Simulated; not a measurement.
# Ge18H24 at 7 levels of theory: results, times and hardware

Ge18H24 has 42 atoms, and is taken here as neutral and with spin multiplicity 1. A run at the RPA@PBE/def2-TZVP level (1008 basis functions) took 22 s, on one NVIDIA H100 GPU and 11 threads of an AMD EPYC 7R13 (Zen 3), building on an earlier run. Every run below took under a minute.

Neighbour distances: Ge–Ge 2.45 to 2.47 Å, Ge–H 1.56 Å. Single points, computed with an electronic-structure code. Settings: no search from other starts. Each one ran with one NVIDIA H100 GPU and 11 threads of an AMD EPYC 7R13 (Zen 3).

| Method | Basis | Energy (hartree) | Correlation energy (hartree) | HOMO–LUMO gap (eV) | Wall time | Notes |
| --- | --- | --- | --- | --- | --- | --- |
| PBE-D4 | def2-TZVP (1008 functions) | −37395.33100 | – | 3.69 | 13 s | density fitting; started from an earlier run; also forces |
| r²SCAN-D4 | def2-TZVP (1008 functions) | −37400.82572 | – | 4.06 | 9.0 s | density fitting; started from an earlier run; also forces |
| HF | 6-31G (534 functions) | −37364.69218 | – | 10.03 | 9.5 s | density fitting |
| B3LYP-D4 | 6-31G (534 functions) | −37395.49567 | – | 4.98 | 11 s | density fitting |
| PBE0-D4 | def2-TZVP (1008 functions) | −37396.32785 | – | 5.26 | 11 s | density fitting; started from an earlier run |
| MP2 | def2-TZVP (1008 functions) | −37375.48760 | −4.55692 | – | 19 s | 162 frozen orbitals; started from an earlier run |
| RPA@PBE | def2-TZVP (1008 functions) | −37377.44029 | −6.99538 | – | 22 s | 162 frozen orbitals; started from an earlier run |

No ratio to PBE-D4/def2-TZVP is drawn for the higher levels, because of different settings or a start from an earlier run.

The RPA@PBE/def2-TZVP run was launched with `dft run in.yaml --threads 11 --pin off --events-out ev --progress --plain --max-ram 174080MiB --backend cuda --devices 0, --max-vram 75GiB`.

Times are wall-clock times, each measured once on a shared host, where other jobs can slow it. The program was a development build of December 2026, and later builds may differ in speed. Results belong to these settings; their convergence is not shown here.
